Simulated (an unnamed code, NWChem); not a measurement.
# C2H4N2 at 3 levels of theory: results, times and hardware

C2H4N2 (SMILES C1=NNC1) has 8 atoms, and is taken here as neutral and with spin multiplicity 1. A run at the B3LYP/6-31G* level (68 basis functions) finished in 45 s in NWChem, on 1 thread of an Intel Xeon Platinum 8259CL (Cascade Lake).

Neighbour distances include: N–N 1.37 Å, C–N 1.30 to 1.45 Å, C–C 1.50 Å, N–H 1.00 Å. Single points with forces, run with NWChem 7.3.0. Each run used 1 thread of an Intel Xeon Platinum 8259CL (Cascade Lake).

| Method | Basis | Energy (hartree) | HOMO–LUMO gap (eV) | Dipole (D) | Wall time | Notes |
| --- | --- | --- | --- | --- | --- | --- |
| HF | 3-21G (44 functions) | −185.77439 | 13.70 | 2.61 | 2.7 s |  |
| B3LYP | 6-31G* (68 functions) | −188.00980 | 5.90 | 2.42 | 45 s | Cartesian functions |

No cost ratio is given, since the runs differ in settings.

Another geometry was used too. Neighbour distances include: N–N 1.40 Å, C–N 1.29 to 1.48 Å, C–C 1.49 Å, N–H 1.01 Å. Single point, computed with the unnamed code. Settings: def2-SVP (76 functions); no search from other starts. r²SCAN-D4 result: energy −187.77345 hartree.

The B3LYP/6-31G* run was launched with `nwchem mol.nw > mol.out`.

Times are wall-clock times, each measured once on a shared host, where other jobs can slow it. The unnamed code was a development build of December 2026. Results belong to these settings; their convergence is not shown here.
